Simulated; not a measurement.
# MgBH2S: results and run times by method

MgBH2S has 5 atoms, and is taken here as neutral and with spin multiplicity 2. A run at the CCSD(T)/def2-TZVP level (112 basis functions) finished in 28 s, on 1 thread of an Intel Xeon Platinum 8488C (Sapphire Rapids). Every run below took under a minute.

Neighbour distances include: Mg–S 2.46 Å, B–S 1.71 Å, Mg–B 2.38 Å, Mg–H 1.69 Å. Single points, run with an electronic-structure code. Settings: unrestricted. Each one ran with 1 thread of an Intel Xeon Platinum 8488C (Sapphire Rapids).

| Method | Basis | Energy (hartree) | Correlation energy (hartree) | Dipole (D) | Wall time | Notes |
| --- | --- | --- | --- | --- | --- | --- |
| PBE0 | def2-TZVPD (136 functions) | −624.04688 | – | 0.76 | 6.6 s | also forces |
| CCSD(T) | def2-TZVP (112 functions) | −623.51550 | −0.50917 | – | 28 s | 7 frozen orbitals |

No cost ratio is given, since the runs differ in settings.

Another geometry was used too. Neighbour distances include: Mg–S 2.67 Å, B–S 1.68 Å, Mg–B 2.15 Å, Mg–H 1.66 Å. Single point, run with an electronic-structure code. Settings: def2-SVP (60 functions); unrestricted; no search from other starts. r²SCAN-D4 took 1.8 s on 1 thread of an Intel Xeon Platinum 8488C (Sapphire Rapids). Result: energy −624.01181 hartree.

The CCSD(T)/def2-TZVP run was launched with `dft run input.yaml --threads 1 --pin off --max-ram 2610MiB --events-out events.jsonl --progress --plain --runs-dir runs`.

Each time is the wall time of a single run on a shared host, where other jobs can slow it. The times of the program are those of a development build of December 2026. Unless noted, its times include a search for a lower state from other starts. The results hold for the settings shown, and need not be converged.
